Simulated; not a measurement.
# C2HF3Hf: results and run times by method

C2HF3Hf (SMILES C#[C][Hf]([F])([F])[F]) has 7 atoms, and is taken here as neutral and with spin multiplicity 3, which need not be its ground state. A run at the CCSD(T)/def2-SVP level (107 basis functions) needed 2.0 min, on 2 threads of an Arm Neoverse V2.

Neighbour distances: Hf–F 1.91 Å, Hf–C 2.16 Å, C–C 1.34 Å, C–H 1.10 Å. Single points, computed with an electronic-structure code. Settings: unrestricted; core potential. Each run used 2 threads of an Arm Neoverse V2.
- MP2 (def2-TZVPP, 225 functions; 5 frozen orbitals): 37 s; energy −423.70234 hartree, correlation energy −1.29981 hartree
- CCSD(T) (def2-SVP, 107 functions; 5 frozen orbitals): 2.0 min; energy −422.94248 hartree, correlation energy −1.02885 hartree

No cost ratio is given, since the runs differ in settings. ⟨S²⟩ of the unrestricted determinant reaches 2.18, against 2.00 for a pure spin state.

The CCSD(T)/def2-SVP run was launched with `dft run input.yaml --threads 2 --pin off --max-ram 5220MiB --events-out events.jsonl --progress --plain --runs-dir runs`.

Each time is the wall time of a single run on a shared host, where other jobs can slow it. The program was a development build of December 2026, and later builds may differ in speed. Unless noted, its times include a search for a lower state from other starts. Results belong to these settings; their convergence is not shown here.
